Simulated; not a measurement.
# The cost of calculations on C2H2GeSi

C2H2GeSi (SMILES C#[C][Ge]#[SiH]) has 6 atoms, and is taken here as neutral and with spin multiplicity 1. A run at the r²SCAN-D4/def2-SVP level (88 basis functions) took 2.4 s, on 2 threads of an Intel Xeon at 2.5 GHz (Skylake/Cascade Lake).

Neighbour distances include: Ge–Si 2.42 Å, Ge–C 1.94 Å, C–C 1.21 Å, Si–H 1.51 Å. Single points, computed with an electronic-structure code. Each run used 2 threads of an Intel Xeon at 2.5 GHz (Skylake/Cascade Lake).
- r²SCAN-D4 (def2-SVP, 88 functions; no search from other starts): 2.4 s; energy −2443.26280 hartree
- HF (STO-3G, 39 functions): 0.56 s; energy −2413.13471 hartree

No cost ratio is given, since the runs differ in settings.

The r²SCAN-D4/def2-SVP run was launched with `dft run input.yaml --threads 2 --pin off --max-ram 4350MiB --events-out events.jsonl --progress --plain --runs-dir runs`.

Each time is the wall time of a single run on a shared host, where other jobs can slow it. The program was a development build of December 2026, and later builds may differ in speed. Unless noted, its times include a search for a lower state from other starts. Results belong to these settings; their convergence is not shown here.
